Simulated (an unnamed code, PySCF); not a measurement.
# C5H4F3P: results and run times by method

C5H4F3P (SMILES C#CP(C)C(F)=C(F)F) has 13 atoms, and is taken here as neutral and with spin multiplicity 1. An NMR calculation at the PBE0/pcSseg-1 level (180 basis functions) took 25 s in PySCF, on 1 thread of an Arm Neoverse V2.

Neighbour distances: C–P 1.77 to 1.85 Å, C–F 1.33 to 1.35 Å, C–C 1.20 to 1.33 Å, C–H 1.05 to 1.09 Å. NMR calculations with field gradients, computed with PySCF 2.14.0 (with in-house routines). Settings: density fitting. Hardware for each run: 1 thread of an Arm Neoverse V2.

| Method | Basis | Mean C shielding (ppm) | Mean H shielding (ppm) | HOMO–LUMO gap (eV) | Wall time | Notes |
| --- | --- | --- | --- | --- | --- | --- |
| KT3 | 6-31G* (138 functions) | 109.0 | 30.78 | 4.46 | 25 s | also a triplet excitation |
| LC-ωPBE | 6-311G** (194 functions) | 92.1 | 30.43 | 11.41 | 37 s |  |
| PBE0 | pcSseg-1 (180 functions) | 85.5 | 29.82 | 6.54 | 25 s | also fields on a grid |

No ratio to KT3/6-31G* is drawn for LC-ωPBE/6-311G** or PBE0/pcSseg-1, since the runs differ in settings.

Neighbour distances: C–P 1.77 to 1.85 Å, C–F 1.33 to 1.35 Å, C–C 1.20 to 1.33 Å, C–H 1.05 to 1.09 Å. Single point, run with the unnamed code. Settings: def2-SVP (150 functions); no search from other starts; r²SCAN-D4 on 2 threads of an Intel Xeon at 2.7 GHz. Result: energy −832.94987 hartree.

The r²SCAN-D4/def2-SVP run was launched with `dft run input.yaml --threads 2 --pin off --max-ram 5220MiB --events-out events.jsonl --progress --plain --runs-dir runs`.

Times are wall-clock times, each measured once on a shared host, where other jobs can slow it. The unnamed code was a development build of December 2026. Results belong to these settings; their convergence is not shown here.
